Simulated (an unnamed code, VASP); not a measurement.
# What r²SCAN cost for Mg2GeSe3

The system is a crystal of composition Mg2GeSe3. A relaxation of cell and atoms at the r²SCAN+rVV10 level (6 atoms, 6×6×6 k mesh) needed 73 min in VASP, with 1 MPI rank on an AMD EPYC (Zen 5).

Starting cell: 6 atoms, space group Cmmm, edges of 6.794, 6.794 and 4.094 Å, angles of 90°, 90° and 132.4°, 23.25 Å³ per atom. Relaxation of cell and atoms, computed with VASP 6.6.1. Settings: plane waves to 660 eV with PAW (Ge_d, Mg, Se); a 6×6×6 k mesh; no spin polarisation. r²SCAN+rVV10 took 73 min with 1 MPI rank on an AMD EPYC (Zen 5). Result: relaxed volume 23.31 Å³/atom, gap 1.26 eV.

The time of r²SCAN+rVV10 includes a first relaxation with PBE, which took 19 min.

Starting cell: 12 atoms, space group P1, edges of 6.857, 6.889 and 8.105 Å, angles of 90.7°, 89.8° and 132.8°, 23.40 Å³ per atom. Relaxation of cell and atoms, run with the unnamed code. Settings: plane waves to 420 eV with PAW; a 4×4×2 k mesh; no spin polarisation; PBEsol. Result: relaxed volume 20.95 Å³/atom, gap 1.22 eV.

Each step of the r²SCAN+rVV10 run was launched with `mpirun -np 1 vasp_std > vasp.out`.

Times are wall-clock times, each measured once on a shared host, where other jobs can slow it. The unnamed code was a development build of December 2026. Gaps are read on the k mesh, which can miss the band edges. The results hold for the settings shown, and need not be converged.
